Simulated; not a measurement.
# What revPBE and B2PLYP cost for CF3PS

CF3PS (SMILES FP(F)F.[C-]#[S+]) has 6 atoms, and is taken here as neutral and with spin multiplicity 1. A run at the B2PLYP/def2-TZVPD level (246 basis functions) needed 41 s, on 1 thread of an Intel Xeon at 2.5 GHz (Skylake/Cascade Lake). Every run below took under a minute.

Neighbour distances: P–F 1.60 Å, C–S 1.52 Å. No bond of normal length joins PF3 and CS, which come within 3.40 Å. Single points, computed with an electronic-structure code. Each one ran with 1 thread of an Intel Xeon at 2.5 GHz (Skylake/Cascade Lake).

| Method | Basis | Energy (hartree) | Correlation energy (hartree) | Wall time | Notes |
| --- | --- | --- | --- | --- | --- |
| revPBE | 6-31G* (98 functions) | −1076.88345 | – | 4.2 s |  |
| B3LYP-D4 | 6-31G* (98 functions) | −1077.17277 | – | 5.7 s |  |
| LC-ωPBE | def2-TZVPD (246 functions) | −1076.95405 | – | 18 s |  |
| r²SCANh-D4 | def2-TZVPD (246 functions) | −1077.15795 | – | 29 s |  |
| B2PLYP | def2-TZVPD (246 functions) | −1076.95614 | – | 41 s | 14 frozen orbitals |
| CCSD(T) | 6-31G* (98 functions) | −1075.34811 | −0.91908 | 24 s | 14 frozen orbitals |

On like hardware and at like settings, B2PLYP/def2-TZVPD took about 2.3 times as long as LC-ωPBE/def2-TZVPD. No ratio to LC-ωPBE/def2-TZVPD is drawn for CCSD(T)/6-31G*, since the runs differ in settings.

The B2PLYP/def2-TZVPD run was launched with `dft run molecule.yaml --threads 1 --pin off --max-ram 2610MiB --events-out events.jsonl --progress --plain --runs-dir runs`.

Times are wall-clock times, each measured once on a host shared with other jobs, which makes it rough. The times of the program are those of a development build of December 2026. Unless noted, its times include a search for a lower state from other starts. Results belong to these settings; their convergence is not shown here.
